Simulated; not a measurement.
# C2H5F2InO at 2 levels of theory: results, times and hardware

C2H5F2InO has 11 atoms, and is taken here as neutral and with spin multiplicity 1. A run at the r²SCAN-D4/def2-SVP level (121 basis functions) finished in 3.3 s, on 2 threads of an Arm Neoverse V2.

Neighbour distances include: In–F 2.16 Å, C–F 1.43 Å, C–O 1.36 Å, C–C 1.51 Å. No bond of normal length joins C2H5FO and InF, which come within 1.74 Å. Single points, computed with an electronic-structure code. Each run used 2 threads of an Arm Neoverse V2.
- r²SCAN-D4 (def2-SVP, 121 functions; no search from other starts; core potential): 3.3 s; energy −543.97232 hartree, HOMO–LUMO gap 4.72 eV
- HF (STO-3G, 57 functions): 0.69 s; energy −6030.47158 hartree

No ratio is drawn from the two times, since the runs differ in settings.

The r²SCAN-D4/def2-SVP run was launched with `dft run input.yaml --threads 2 --pin off --max-ram 5220MiB --events-out events.jsonl --progress --plain --runs-dir runs`.

Times are wall-clock times, each measured once on a host shared with other jobs, which makes it rough. The program was a development build of December 2026, and later builds may differ in speed. Unless noted, its times include a search for a lower state from other starts. Results belong to these settings; their convergence is not shown here.
